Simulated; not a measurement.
How long does r²SCAN take for BSiH3Br?

BSiH3Br (SMILES [BH3-][Si]Br) has 6 atoms, and is taken here with a charge of −1 and with spin multiplicity 1. A run at the r²SCAN-D4/def2-SVPD level (109 basis functions) finished in 0.92 s, on 2 threads of an Intel Xeon 6975P-C (Granite Rapids).

Neighbour distances: Si–Br 2.53 Å, B–Si 1.98 Å, B–H 1.22 to 1.24 Å. Single points, run with an electronic-structure code. Each run used 2 threads of an Intel Xeon 6975P-C (Granite Rapids).

Method     Basis                      Energy (hartree)  HOMO–LUMO gap (eV)  Wall time  Notes
r²SCAN-D4  def2-SVPD (109 functions)  −2889.86695       1.51                0.92 s     no search from other starts
HF         STO-3G (35 functions)      −2856.26025       –                   0.10 s

No cost ratio is given, since the runs differ in settings.

The r²SCAN-D4/def2-SVPD run was launched with:
    dft run input.yaml --threads 2 --pin off --max-ram 4350MiB --events-out events.jsonl --progress --plain --runs-dir runs

Times are wall-clock times, each measured once on a host shared with other jobs, which makes it rough. The program was a development build of December 2026, and later builds may differ in speed. Unless noted, its times include a search for a lower state from other starts. The results hold for the settings shown, and need not be converged.
